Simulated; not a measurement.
# How long does ωB97 take for C2H4OSn?

C2H4OSn has 8 atoms, and is taken here with a charge of −1 and with spin multiplicity 2. A run at the ωB97/def2-TZVP level (167 basis functions) took 55 s, on 2 threads of an Arm Neoverse V2. Every run below took under a minute.

Neighbour distances include: Sn–O 2.07 Å, Sn–C 2.10 to 2.44 Å, C–O 1.34 Å, C–C 1.35 Å. Single points, computed with an electronic-structure code. Settings: unrestricted. Each one ran with 2 threads of an Arm Neoverse V2.

| Method | Basis | Energy (hartree) | Wall time | Notes |
| --- | --- | --- | --- | --- |
| LDA | ANO-RCC-VTZP (214 functions) | −6322.97797 | 14 s | also forces |
| ωB97 | def2-TZVP (167 functions) | −368.12747 | 55 s | core potential |

No cost ratio is given, since the runs differ in settings.

The ωB97/def2-TZVP run was launched with `dft run in.yaml --threads 2 --pin off --events-out ev --progress --plain --max-ram 4352MiB`.

Each time is the wall time of a single run on a host shared with other jobs, which makes it rough. The times of the program are those of a development build of December 2026. Unless noted, its times include a search for a lower state from other starts. Results belong to these settings; their convergence is not shown here.
